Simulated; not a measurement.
# The cost of calculations on LiAsH

LiAsH has 3 atoms, and is taken here as neutral and with spin multiplicity 6, which need not be its ground state. A run at the full CI/6-31G level (40 basis functions) took 70 s, on 1 thread of an Arm Neoverse V1.

Neighbour distances: As–H 1.54 Å. No bond of normal length joins AsH and Li, which come within 3.55 Å. Single points, run with an electronic-structure code. Each one ran with 1 thread of an Arm Neoverse V1.

| Method | Basis | Energy (hartree) | Correlation energy (hartree) | Dipole (D) | Wall time | Notes |
| --- | --- | --- | --- | --- | --- | --- |
| BLYP | 6-31G (40 functions) | −2243.32999 | – | – | 3.3 s | unrestricted |
| PBE | 6-31G (40 functions) | −2242.93407 | – | – | 2.6 s | unrestricted |
| r²SCAN | 6-31G (40 functions) | −2243.27587 | – | 5.57 | 7.5 s | unrestricted; also forces |
| HF | 6-31G (40 functions) | −2241.62132 | – | – | 0.54 s | unrestricted |
| B3LYP | 6-31G (40 functions) | −2243.34162 | – | – | 1.7 s | unrestricted |
| BHLYP | 6-31G (40 functions) | −2243.28113 | – | – | 1.9 s | unrestricted |
| ωB97M-V | 6-31G (40 functions) | −2243.14882 | – | 3.84 | 9.0 s | unrestricted; also forces |
| B2PLYP | 6-31G (40 functions) | −2242.84850 | – | – | 2.2 s | 15 frozen orbitals; unrestricted |
| MP2 | 6-31G (40 functions) | −2241.78843 | −0.16710 | – | 1.1 s | 9 frozen orbitals; unrestricted |
| RPA@PBE | 6-31G (40 functions) | −2241.68949 | −0.08174 | – | 3.8 s | 15 frozen orbitals; unrestricted |
| CCSD(T) | 6-31G (40 functions) | −2241.64983 | −0.02851 | – | 2.2 s | 15 frozen orbitals; unrestricted; also forces |
| CCSDT | def2-SVP (46 functions) | −2241.77462 | −0.08246 | – | 2.4 s | 15 frozen orbitals; restricted open-shell; no search from other starts |
| CCSDT(Q) | 6-31G (40 functions) | −2241.64998 | −0.02864 | – | 3.9 s | 15 frozen orbitals; unrestricted |
| full CI | 6-31G (40 functions) | −2241.64984 | – | – | 70 s | 15 frozen orbitals; restricted open-shell |

No ratio to PBE/6-31G is drawn for the higher levels, because of different settings or searches for a lower state. CCSDT(Q)/6-31G lies 0.15 millihartree below CCSD(T)/6-31G.

The full CI/6-31G run was launched with `dft run in.yaml --threads 1 --pin off --events-out ev --progress --plain --max-ram 2393MiB`.

Times are wall-clock times, each measured once on a host shared with other jobs, which makes it rough. The program was a development build of December 2026, and later builds may differ in speed. Unless noted, its times include a search for a lower state from other starts. The results hold for the settings shown, and need not be converged.
